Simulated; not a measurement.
# C3H8BrGa: results and run times by method

C3H8BrGa has 13 atoms, and is taken here as neutral and with spin multiplicity 1. A run at the r²SCAN-D4/def2-SVP level (146 basis functions) took 4.2 s, on 2 threads of an AMD EPYC 7R43 (Zen 3). Every run below took under ten seconds.

Neighbour distances: Ga–Br 2.41 Å, C–C 1.52 Å, C–H 1.09 to 1.10 Å. No bond of normal length joins C3H8 and GaBr, which come within 3.06 Å. Single points, computed with an electronic-structure code. Each one ran with 2 threads of an AMD EPYC 7R43 (Zen 3).

| Method | Basis | Energy (hartree) | Wall time | Notes |
| --- | --- | --- | --- | --- |
| r²SCAN-D4 | def2-SVP (146 functions) | −4617.47099 | 4.2 s | no search from other starts |
| HF | STO-3G (59 functions) | −4562.43354 | 3.6 s |  |

No cost ratio is given, since the runs differ in settings.

The r²SCAN-D4/def2-SVP run was launched with `dft run input.yaml --threads 2 --pin off --max-ram 4350MiB --events-out events.jsonl --progress --plain --runs-dir runs`.

Each time is the wall time of a single run on a host shared with other jobs, which makes it rough. The times of the program are those of a development build of December 2026. Unless noted, its times include a search for a lower state from other starts. Results belong to these settings; their convergence is not shown here.
